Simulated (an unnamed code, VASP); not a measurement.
# The cost of calculations on MoTe2

The system is a crystal of composition MoTe2. A relaxation of cell and atoms at the r²SCAN+rVV10 level (6 atoms, 4×4×4 k mesh) needed 19 min in VASP, with 1 MPI rank on an Intel Xeon.

Starting cell: 6 atoms, space group Pn-3m, edges of 5.798 Å, angles of 90°, 32.48 Å³ per atom. Relaxation of cell and atoms, run with VASP 6.6.1. Settings: plane waves to 550 eV with PAW (Mo_sv, Te); a 4×4×4 k mesh; no spin polarisation. r²SCAN+rVV10 took 19 min with 1 MPI rank on an Intel Xeon. Result: relaxed volume 33.02 Å³/atom, no gap.

The time of r²SCAN+rVV10 includes a first relaxation with PBE, which took 2.8 min.

Starting cell: 12 atoms, space group P1, edges of 5.801, 5.751 and 11.667 Å, angles of 89.8°, 89.7° and 89.3°, 32.43 Å³ per atom. Relaxation of cell and atoms, computed with the unnamed code. Settings: plane waves to 420 eV with PAW; a 4×4×2 k mesh; no spin polarisation; PBEsol. Result: relaxed volume 32.50 Å³/atom, no gap.

Each step of the r²SCAN+rVV10 run was launched with `mpirun -np 1 vasp_std > vasp.out`.

Each time is the wall time of a single run on a shared host, where other jobs can slow it. The unnamed code was a development build of December 2026. The results hold for the settings shown, and need not be converged.
